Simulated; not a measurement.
# What PBE and HSE06 cost for Zr30InO64

The system is a supercell of composition Zr30InO64 with a charge of −4 per cell. A run at the HSE06 level (95 atoms, 1×1×1 k mesh) needed 6.8 min, on 8 threads of an Intel Xeon Platinum 8259CL (Cascade Lake). Every run below took under ten minutes.

Cell: 95 atoms, edges of 10.241, 10.241 and 10.568 Å, angles of 90°, 11.67 Å³ per atom. Single points with forces, run with an electronic-structure code. Settings: spin-polarised; total moment held. Hardware for each run: 8 threads of an Intel Xeon Platinum 8259CL (Cascade Lake).
- PBE (plane waves to 420 eV with PAW (an earlier set); 1×1×1 shifted mesh): 41 s; gap 0.40 eV, largest force 0.080 eV/Å, net moment 1.00 μB
- r²SCAN (plane waves to 500 eV with PAW (an earlier set); 1×1×1 mesh): 39 s; gap 0.91 eV, largest force 0.543 eV/Å, net moment 1.00 μB
- HSE06 (plane waves to 420 eV with PAW (an earlier set); 1×1×1 mesh): 6.8 min; gap 2.15 eV, largest force 0.928 eV/Å, net moment 1.00 μB

No ratio to PBE is drawn for r²SCAN or HSE06, since the runs differ in settings.

The HSE06 run was launched with `dft run input.yaml --threads 8 --pin off --max-ram 19783MiB --backend cpu --events-out ev --progress --plain --runs-dir out`.

Each time is the wall time of a single run on a host shared with other jobs, which makes it rough. The program was a development build of December 2026, and later builds may differ in speed. With spin, its times can include a search for a lower state. Gaps lie between the cell's highest filled and lowest empty level on the k mesh. The results hold for the settings shown, and need not be converged.
